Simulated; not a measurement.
# Ga48N47 at 5 levels of theory: results, times and hardware

The system is a supercell of composition Ga48N47. A run at the HSE06 level (95 atoms, 1×1×1 k mesh) needed 95 s, on one NVIDIA H100 GPU and 4 threads of an AMD EPYC 7R13 (Zen 3).

Cell: 95 atoms, edges of 9.548, 11.025 and 10.371 Å, angles of 90°, 11.49 Å³ per atom. Single points with forces, populations and analysis of states, computed with an electronic-structure code. Settings: spin-polarised. Each run used one NVIDIA H100 GPU and 4 threads of an AMD EPYC 7R13 (Zen 3).

| Method | Basis | k mesh | Gap (eV) | Largest force (eV/Å) | Net moment (μB) | Wall time | Notes |
| --- | --- | --- | --- | --- | --- | --- | --- |
| LDA | PAW, 420 eV | 1×1×1 shifted | 0.25 | 0.196 | 1.00 | 11 s | symmetry off |
| PBE | PAW, 420 eV | 1×1×1 shifted | 0.39 | 0.200 | 1.00 | 7.9 s | symmetry off |
| r²SCAN | PAW, 500 eV | 1×1×1 shifted | 0.78 | 0.115 | 1.00 | 13 s | symmetry off |
| HSE06 | PAW, 420 eV | 1×1×1 | 0.80 | 0.252 | 1.00 | 95 s |  |
| PBE0 | PAW, 420 eV | 1×1×1 shifted | 1.86 | 0.166 | 1.00 | 2.2 min | symmetry off |

No ratio to PBE is drawn for r²SCAN, HSE06 or PBE0, because of different settings or searches for a lower state. From PBE to PBE0 the gap goes from 0.39 to 1.86 eV.

The HSE06 run was launched with `dft run in.yaml --threads 4 --pin off --max-ram 42750MiB --runs-dir r --events-out ev --progress --plain --backend cuda --devices 0, --max-vram 37GiB`.

Each time is the wall time of a single run on a shared host, where other jobs can slow it. Other jobs may have used the GPU too. The times of the program are those of a development build of December 2026. With spin, its times can include a search for a lower state. Gaps lie between the cell's highest filled and lowest empty level on the k mesh. The results hold for the settings shown, and need not be converged.
